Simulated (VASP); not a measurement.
# NaIn3 at 2 levels of theory: results, times and hardware

The system is a crystal of composition NaIn3. A run at the r²SCAN level (4 atoms, 2×2×2 k mesh) finished in 73 s in VASP, with 1 MPI rank on an Intel Xeon 6975P-C (Granite Rapids).

Cell: 4 atoms, space group I4/mmm, edges of 5.726 Å, angles of 132.1°, 132.1° and 70°, 25.30 Å³ per atom. Single points with forces and stress, run with VASP 6.6.1. Settings: plane waves to 520 eV with PAW (In_d, Na_pv); no spin polarisation. Hardware for each run: 1 MPI rank on an Intel Xeon 6975P-C (Granite Rapids).

| Method | k mesh | Gap (eV) | Pressure (GPa) | Wall time |
| --- | --- | --- | --- | --- |
| PBE | 12×12×12 | none | 1.6 | 15 min |
| r²SCAN | 2×2×2 | none | 0.9 | 73 s |

No cost ratio is given, since the runs differ in settings. The time of r²SCAN includes a first step with PBE, which took 14 s.

Each step of the r²SCAN run was launched with `mpirun -np 1 vasp_std > vasp.out`.

Times are wall-clock times, each measured once on a host shared with other jobs, which makes it rough. The 2×2×2 mesh is coarse, and a denser one would cost more. The results hold for the settings shown, and need not be converged.
